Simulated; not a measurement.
# What r²SCAN and CCSD(T) cost for Si2H3O

Si2H3O (SMILES [Si]=[O+][SiH3]) has 6 atoms, and is taken here with a charge of +1 and with spin multiplicity 1. A run at the CCSD(T)/def2-TZVPP level (157 basis functions) finished in 11 s, on 2 threads of an Intel Xeon Platinum 8259CL (Cascade Lake). Every run below took under a minute.

Neighbour distances: Si–O 1.55 to 1.75 Å, Si–H 1.47 Å. Single points, computed with an electronic-structure code. Each one ran with 2 threads of an Intel Xeon Platinum 8259CL (Cascade Lake).

| Method | Basis | Energy (hartree) | Correlation energy (hartree) | HOMO–LUMO gap (eV) | Wall time | Notes |
| --- | --- | --- | --- | --- | --- | --- |
| PBE0 | def2-TZVPD (153 functions) | −655.50119 | – | 6.35 | 5.1 s | also forces |
| CCSD(T) | def2-TZVPP (157 functions) | −654.81681 | −0.47611 | – | 11 s | 11 frozen orbitals |

No ratio is drawn from the two times, since the runs differ in settings.

Another geometry was used too. Neighbour distances: Si–O 1.53 to 1.78 Å, Si–H 1.46 Å. Single point, computed with an electronic-structure code. Settings: def2-SVP (65 functions); no search from other starts. r²SCAN-D4 took 0.99 s on 2 threads of an Intel Xeon Platinum 8259CL (Cascade Lake). Result: energy −655.43094 hartree, HOMO–LUMO gap 5.13 eV.

The CCSD(T)/def2-TZVPP run was launched with `dft run input.yaml --threads 2 --pin off --max-ram 4350MiB --events-out events.jsonl --progress --plain --runs-dir runs`.

Times are wall-clock times, each measured once on a host shared with other jobs, which makes it rough. The times of the program are those of a development build of December 2026. Unless noted, its times include a search for a lower state from other starts. The results hold for the settings shown, and need not be converged.
